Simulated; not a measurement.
The cost of calculations on NaLiSe

The system is a crystal of composition NaLiSe. A run at the HSE06 level (6 atoms, 4×4×4 k mesh) finished in 6.9 min, on 4 threads of an AMD EPYC 7R43 (Zen 3). Every run below took under ten minutes.

Cell: 6 atoms, space group P4_2/mmc, edges of 4.595, 4.595 and 6.502 Å, angles of 90°, 22.88 Å³ per atom. Single points, run with an electronic-structure code. Settings: no spin polarisation. Each one ran with 4 threads of an AMD EPYC 7R43 (Zen 3).

Method  Basis        k mesh  Gap (eV)  Pressure (GPa)  Wall time  Notes
PBE     PAW, 420 eV  4×4×4   2.48      0.0             1.7 s      also forces and stress
r²SCAN  PAW, 500 eV  6×6×4   3.08      –               6.7 s      started from an earlier run; also analysis of states
HSE06   PAW, 420 eV  4×4×4   3.40      −0.5            6.9 min    also forces, stress, bands on a path, DOS, populations and fields on a grid

No ratio to PBE is drawn for r²SCAN or HSE06, since the runs differ in settings. From PBE to HSE06 the gap goes from 2.48 to 3.40 eV.

The HSE06 run was launched with:
    dft run input.yaml --threads 4 --pin off --max-ram 8192MiB --backend cpu --events-out ev --progress --plain --runs-dir out

Each time is the wall time of a single run on a host shared with other jobs, which makes it rough. The times of the program are those of a development build of December 2026. Gaps are read on the k mesh, which can miss the band edges. Results belong to these settings; their convergence is not shown here.
